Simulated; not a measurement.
# Ba2CdSe3: results and run times by method

The system is a periodic cell of composition Ba2CdSe3. A run at the PBE0 level (24 atoms, 2×4×2 k mesh) took 19 min, on 6 threads of an Intel Xeon 6975P-C (Granite Rapids).

Cell: 24 atoms, space group Pnma, edges of 9.314, 4.525 and 18.045 Å, angles of 90°, 31.69 Å³ per atom. Single points with forces, stress, DOS, Bader charges, populations and fields on a grid, run with an electronic-structure code. Settings: no spin polarisation. Each run used 6 threads of an Intel Xeon 6975P-C (Granite Rapids).

| Method | Basis | k mesh | Gap (eV) | Pressure (GPa) | Largest force (eV/Å) | Wall time | Notes |
| --- | --- | --- | --- | --- | --- | --- | --- |
| r²SCAN | PAW (an earlier set), 500 eV | 4×6×2 | 2.15 | 0.0 | 0.006 | 3.1 min | also bands on a path |
| PBE0 | PAW (an earlier set), 420 eV | 2×4×2 | 3.18 | −0.2 | 0.027 | 19 min |  |

No cost ratio is given, since the runs differ in settings.

Starting cell: 24 atoms, space group Pnma, edges of 9.225, 4.482 and 17.871 Å, angles of 90°, 30.79 Å³ per atom. Relaxation of cell and atoms, computed with an electronic-structure code. Settings: plane waves to 500 eV with PAW (an earlier set); a 4×6×2 k mesh; no spin polarisation. r²SCAN took 4.3 min on 6 threads of an Intel Xeon 6975P-C (Granite Rapids). Result: relaxed volume 31.69 Å³/atom, gap 2.15 eV.

The PBE0 run was launched with `dft run input.yaml --threads 6 --pin off --max-ram 14336MiB --backend cpu --events-out ev --progress --plain --runs-dir out`.

Each time is the wall time of a single run on a host shared with other jobs, which makes it rough. The times of the program are those of a development build of December 2026. Gaps are read on the k mesh, which can miss the band edges. The results hold for the settings shown, and need not be converged.
